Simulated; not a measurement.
# AlAsH at 11 levels of theory: results, times and hardware

AlAsH has 3 atoms, and is taken here as neutral and with spin multiplicity 2. A run at the CCSDT(Q)/cc-pVTZ level (91 basis functions) took 33 s, on one NVIDIA H100 GPU and 2 threads of an AMD EPYC 7R13 (Zen 3).

Neighbour distances: Al–As 2.51 Å, As–H 1.54 Å. Single points, computed with an electronic-structure code.

| Method | Basis | Energy (hartree) | Correlation energy (hartree) | Wall time | Hardware | Notes |
| --- | --- | --- | --- | --- | --- | --- |
| PBE | cc-pVTZ (91 functions) | −2478.43551 | – | 16 s | 1 thread, AMD EPYC 7R13 (Zen 3) | unrestricted |
| r²SCAN | cc-pVTZ (91 functions) | −2478.86781 | – | 36 s | 1 thread, AMD EPYC 7R13 (Zen 3) | unrestricted |
| HF | cc-pVTZ (91 functions) | −2476.72867 | – | 13 s | 1 thread, AMD EPYC 7R13 (Zen 3) | unrestricted |
| B3LYP | cc-pVTZ (91 functions) | −2478.97534 | – | 13 s | 1 thread, AMD EPYC 7R13 (Zen 3) | unrestricted |
| PBE0 | cc-pVTZ (91 functions) | −2478.52273 | – | 12 s | 1 thread, AMD EPYC 7R13 (Zen 3) | unrestricted |
| ωB97M-V | cc-pVTZ (91 functions) | −2478.77018 | – | 38 s | 1 thread, AMD EPYC 7R13 (Zen 3) | unrestricted |
| B2PLYP | cc-pVTZ (91 functions) | −2478.37989 | – | 18 s | 1 thread, AMD EPYC 7R13 (Zen 3) | 19 frozen orbitals; unrestricted |
| RPA@PBE | cc-pVTZ (91 functions) | −2477.04139 | −0.34938 | 20 s | 1 thread, AMD EPYC 7R13 (Zen 3) | 19 frozen orbitals; unrestricted |
| CCSD(T) | cc-pVTZ (91 functions) | −2476.93523 | −0.21113 | 29 s | 1 thread, AMD EPYC 7R13 (Zen 3) | 19 frozen orbitals; restricted open-shell |
| CCSD(T) | def2-QZVPP (189 functions) | −2476.95179 | −0.22291 | 43 min | 1 thread, Arm Neoverse V1 | 19 frozen orbitals; restricted open-shell |
| CCSDT(Q) | cc-pVTZ (91 functions) | −2476.93686 | −0.21276 | 33 s | 1 × NVIDIA H100 + 2 threads, AMD EPYC 7R13 (Zen 3) | 19 frozen orbitals; restricted open-shell |
| CCSDTQ | cc-pVDZ (50 functions) | −2476.81878 | −0.17471 | 76 s | 1 × NVIDIA H100 + 2 threads, AMD EPYC 7R13 (Zen 3) | 19 frozen orbitals; restricted open-shell |

No ratio to PBE/cc-pVTZ is drawn for the higher levels, because of different hardware or settings or searches for a lower state. ⟨S²⟩ of the unrestricted determinant reaches 0.92, against 0.75 for a pure spin state. CCSDT(Q)/cc-pVTZ lies 1.63 millihartree below CCSD(T)/cc-pVTZ.

The CCSDT(Q)/cc-pVTZ run was launched with `dft run in.yaml --threads 2 --pin off --events-out ev --progress --plain --max-ram 24576MiB --backend cuda --devices 0, --max-vram 18GiB`.

Each time is the wall time of a single run on a shared host, where other jobs can slow it. Other jobs may have used the GPU too. The program was a development build of December 2026, and later builds may differ in speed. Unless noted, its times include a search for a lower state from other starts. Results belong to these settings; their convergence is not shown here.
